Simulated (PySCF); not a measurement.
How long does PBE0 take for C6H18N2Si?

C6H18N2Si (SMILES CCCN(C)[SiH2]N(C)C) has 27 atoms, and is taken here as neutral and with spin multiplicity 1. An NMR calculation at the PBE0/pcSseg-1 level (250 basis functions) needed 87 s in PySCF, on 1 thread of an Intel Xeon Platinum 8488C (Sapphire Rapids). Every run below took under five minutes.

Neighbour distances include: Si–N 1.73 to 1.74 Å, C–N 1.44 to 1.45 Å, C–C 1.52 to 1.53 Å, Si–H 1.50 Å. NMR calculations, computed with PySCF 2.14.0 (with in-house routines). Settings: pcSseg-1 (250 functions); density fitting. Each one ran with 1 thread of an Intel Xeon Platinum 8488C (Sapphire Rapids).

Method  Mean C shielding (ppm)  Mean H shielding (ppm)  HOMO–LUMO gap (eV)  Wall time  Notes
PBE     146.7                   28.73                   5.25                92 s
PBE0    152.3                   28.90                   7.37                87 s       also field gradients and fields on a grid

No ratio is drawn from the two times, since the runs differ in settings.

Each time is the wall time of a single run on a host shared with other jobs, which makes it rough. The results hold for the settings shown, and need not be converged.
